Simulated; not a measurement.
# CH6O2Sn: results and run times by method

CH6O2Sn (SMILES [CH3][Sn-]([OH])[OH2+]) has 10 atoms, and is taken here as neutral and with spin multiplicity 1. A run at the CCSD(T)/def2-SVP level (98 basis functions) took 8.4 s, on 2 threads of an Arm Neoverse V2. Every run below took under ten seconds.

Neighbour distances: Sn–O 2.09 to 2.40 Å, Sn–C 2.22 Å, O–H 0.96 to 1.00 Å, C–H 1.10 Å. Single points, computed with an electronic-structure code. Settings: core potential. Each run used 2 threads of an Arm Neoverse V2.

| Method | Basis | Energy (hartree) | Correlation energy (hartree) | HOMO–LUMO gap (eV) | Dipole (D) | Wall time | Notes |
| --- | --- | --- | --- | --- | --- | --- | --- |
| PBE0 | def2-TZVPD (227 functions) | −406.37724 | – | 5.09 | 2.33 | 6.3 s | also forces |
| MP2 | def2-TZVPP (227 functions) | −405.55557 | −1.01326 | – | – | 4.2 s | 7 frozen orbitals |
| CCSD(T) | def2-SVP (98 functions) | −404.99677 | −0.70143 | – | – | 8.4 s | 7 frozen orbitals |

No ratio to PBE0/def2-TZVPD is drawn for MP2/def2-TZVPP or CCSD(T)/def2-SVP, since the runs differ in settings.

The CCSD(T)/def2-SVP run was launched with `dft run input.yaml --threads 2 --pin off --max-ram 4350MiB --events-out events.jsonl --progress --plain --runs-dir runs`.

Each time is the wall time of a single run on a shared host, where other jobs can slow it. The times of the program are those of a development build of December 2026. Unless noted, its times include a search for a lower state from other starts. The results hold for the settings shown, and need not be converged.
